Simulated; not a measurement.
# How long does HSE06 take for Y2O3?

The system is a periodic cell of composition Y2O3. A run at the HSE06 level (80 atoms, 1×1×1 k mesh) took 54 s, on one NVIDIA H100 GPU and 2 threads of an AMD EPYC 7R13 (Zen 3). Every run below took under a minute.

Cell: 80 atoms, space group Ia-3, edges of 10.544 Å, angles of 90°, 14.65 Å³ per atom. Single points with forces, populations and analysis of states, computed with an electronic-structure code. Settings: a 1×1×1 k mesh; no spin polarisation. Each one ran with one NVIDIA H100 GPU and 2 threads of an AMD EPYC 7R13 (Zen 3).
- PBEsol (plane waves to 420 eV with PAW; also stress): 5.0 s; gap 4.14 eV, largest force 0.024 eV/Å
- r²SCAN (plane waves to 500 eV with PAW): 8.5 s; gap 4.77 eV, largest force 0.085 eV/Å
- HSE06 (plane waves to 420 eV with PAW; also fields on a grid): 54 s; gap 5.77 eV, largest force 0.055 eV/Å

No ratio to PBEsol is drawn for r²SCAN or HSE06, since the runs differ in settings. From PBEsol to HSE06 the gap goes from 4.14 to 5.77 eV.

The HSE06 run was launched with `dft run in.yaml --threads 2 --pin off --max-ram 19000MiB --runs-dir r --events-out ev --progress --plain --backend cuda --devices 0, --max-vram 18GiB`.

Each time is the wall time of a single run on a host shared with other jobs, which makes it rough. Other jobs may have used the GPU too. The program was a development build of December 2026, and later builds may differ in speed. Gaps are read on the k mesh, which can miss the band edges. The results hold for the settings shown, and need not be converged.
